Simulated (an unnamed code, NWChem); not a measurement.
# C4H7F at 11 levels of theory: results, times and hardware

C4H7F (SMILES CC=CCF) has 12 atoms, and is taken here as neutral and with spin multiplicity 1. A run at the CCSD(T)/def2-TZVPP level (253 basis functions) took 5.6 min in the unnamed code, on 4 threads of an AMD EPYC 7571.

Neighbour distances: C–F 1.39 Å, C–C 1.33 to 1.49 Å, C–H 1.09 to 1.10 Å. Single points, computed with the unnamed code. Each one ran with 4 threads of an AMD EPYC 7571.

| Method | Basis | Energy (hartree) | Correlation energy (hartree) | HOMO–LUMO gap (eV) | Dipole (D) | Wall time | Notes |
| --- | --- | --- | --- | --- | --- | --- | --- |
| PBE-D4 | def2-TZVPP (253 functions) | −256.24977 | – | 5.39 | 2.11 | 8.5 s | also forces |
| r²SCAN-D4 | def2-TZVPP (253 functions) | −256.41651 | – | 5.83 | 2.19 | 15 s | also forces |
| PBE0-D4 | def2-TZVPP (253 functions) | −256.27183 | – | 7.58 | – | 9.5 s |  |
| ωB97M-V | def2-TZVPP (253 functions) | −256.44629 | – | 11.94 | 2.21 | 23 s | also forces |
| ωB97X-V | def2-TZVPP (253 functions) | −256.47682 | – | 12.18 | – | 23 s |  |
| B2PLYP | def2-TZVPP (253 functions) | −256.35467 | – | – | – | 11 s | 5 frozen orbitals |
| MP2 | def2-QZVPP (495 functions) | −256.05901 | −0.98497 | – | – | 50 s | 5 frozen orbitals |
| CCSD(T) | def2-TZVPP (253 functions) | −256.05763 | −0.99517 | – | – | 5.6 min | 5 frozen orbitals |

At the same numerical settings on the same kind of machine, CCSD(T)/def2-TZVPP took about 31 times as long as B2PLYP/def2-TZVPP. No ratio to B2PLYP/def2-TZVPP is drawn for MP2/def2-QZVPP, since the runs differ in settings.

Another geometry was used too. Neighbour distances: C–F 1.38 Å, C–C 1.33 to 1.49 Å, C–H 1.09 to 1.10 Å. Single points with forces, run with NWChem 7.3.0. Hardware for each run: 1 thread of an AMD EPYC 9R45 (Zen 5).

| Method | Basis | Energy (hartree) | HOMO–LUMO gap (eV) | Dipole (D) |
| --- | --- | --- | --- | --- |
| PBE | STO-3G (32 functions) | −252.78129 | – | 0.79 |
| HF | def2-SVP (105 functions) | −254.76816 | 14.43 | 1.91 |
| PBE0 | def2-SVP (105 functions) | −255.97437 | 7.81 | 1.61 |

No ratio to PBE/STO-3G is drawn for PBE0/def2-SVP, since the runs differ in settings.

The CCSD(T)/def2-TZVPP run was launched with `dft run in.yaml --threads 4 --pin off --events-out ev --progress --plain --max-ram 10444MiB`.

Each time is the wall time of a single run on a host shared with other jobs, which makes it rough. The times of the unnamed code are those of a development build of December 2026. Unless noted, its times include a search for a lower state from other starts. Results belong to these settings; their convergence is not shown here.
